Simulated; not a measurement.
# How long does CCSD(T) take for AlBH4O2?

AlBH4O2 has 8 atoms, and is taken here as neutral and with spin multiplicity 1. A run at the CCSD(T)/def2-TZVPP level (191 basis functions) needed 30 s, on 2 threads of an Intel Xeon Platinum 8488C (Sapphire Rapids).

Neighbour distances include: Al–O 2.00 Å, Al–B 2.13 Å, B–O 1.21 Å, Al–H 1.59 Å. Single points, run with an electronic-structure code. Settings: def2-TZVPP (191 functions). Hardware for each run: 2 threads of an Intel Xeon Platinum 8488C (Sapphire Rapids).
- PBE-D4: 1.4 s; energy −419.93733 hartree
- r²SCAN-D4: 2.5 s; energy −420.15725 hartree
- B3LYP-D4: 2.0 s; energy −420.31859 hartree
- PBE0-D4: 2.0 s; energy −419.96363 hartree, HOMO–LUMO gap 6.89 eV
- ωB97M-V: 4.9 s; energy −420.20125 hartree
- CCSD(T) (8 frozen orbitals): 30 s; energy −419.52079 hartree, correlation energy −0.71324 hartree

On like hardware and at like settings, r²SCAN-D4 took about 1.9 times as long as PBE-D4, ωB97M-V about 3.6 times and CCSD(T) about 22 times.

The CCSD(T) run was launched with `dft run in.yaml --threads 2 --pin off --events-out ev --progress --plain --max-ram 4352MiB`.

Each time is the wall time of a single run on a shared host, where other jobs can slow it. The program was a development build of December 2026, and later builds may differ in speed. Unless noted, its times include a search for a lower state from other starts. Results belong to these settings; their convergence is not shown here.
